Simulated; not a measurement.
Timings for Hf32CO62: PBE, HSE06 and more

The system is a supercell of composition Hf32CO62 with a charge of −1 per cell. A run at the HSE06 level (95 atoms, 1×1×1 k mesh) finished in 81 s, on one NVIDIA H100 GPU and 4 threads of an AMD EPYC 7R13 (Zen 3), building on an earlier run.

Cell: 95 atoms, edges of 10.323, 10.425 and 10.705 Å, angles of 90°, 99.7° and 90°, 11.96 Å³ per atom. Single points with forces, computed with an electronic-structure code. Settings: a 1×1×1 k mesh; spin-polarised; total moment held. Each one ran with one NVIDIA H100 GPU and 4 threads of an AMD EPYC 7R13 (Zen 3).

Method  Basis                         Gap (eV)  Largest force (eV/Å)  Net moment (μB)  Wall time  Notes
PBE     PAW (an earlier set), 420 eV  0.87      0.017                 1.00             3.6 s      started from an earlier run
r²SCAN  PAW (an earlier set), 500 eV  1.22      0.192                 1.00             7.0 s
HSE06   PAW (an earlier set), 420 eV  1.70      0.259                 1.00             81 s       started from an earlier run; also populations, field gradients and analysis of states

No ratio to PBE is drawn for r²SCAN or HSE06, since the runs differ in settings. The gap is 0.83 eV wider with HSE06 than with PBE.

Times are wall-clock times, each measured once on a shared host, where other jobs can slow it. Other jobs may have used the GPU too. The times of the program are those of a development build of December 2026. With spin, its times can include a search for a lower state. Gaps lie between the cell's highest filled and lowest empty level on the k mesh. The results hold for the settings shown, and need not be converged.
